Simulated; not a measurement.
# What PBE and r²SCAN cost for ZrO2

The system is a crystal of composition ZrO2. A relaxation of cell and atoms at the r²SCAN level (3 atoms, 8×8×8 k mesh) needed 15 s, on 1 thread of an AMD EPYC 9R45 (Zen 5). Every run below took under a minute.

Starting cell: 3 atoms, space group I4/mmm, edges of 4.319 Å, angles of 138.6°, 138.6° and 59.9°, 11.61 Å³ per atom. Relaxations of cell and atoms, run with an electronic-structure code. Settings: an 8×8×8 k mesh; no spin polarisation.

| Method | Basis | Relaxed volume (Å³/atom) | Gap (eV) | Wall time | Hardware |
| --- | --- | --- | --- | --- | --- |
| PBE | PAW, 420 eV | 9.93 | none | 25 s | 1 thread, Intel Xeon Platinum 8259CL (Cascade Lake) |
| r²SCAN | PAW, 500 eV | 9.76 | none | 15 s | 1 thread, AMD EPYC 9R45 (Zen 5) |

No cost ratio is given, since the runs differ in hardware and settings.

The r²SCAN run was launched with `dft run input.yaml --threads 1 --pin off --max-ram 3072MiB --backend cpu --events-out ev --progress --plain --runs-dir out`.

Each time is the wall time of a single run on a shared host, where other jobs can slow it. The program was a development build of December 2026, and later builds may differ in speed. Results belong to these settings; their convergence is not shown here.
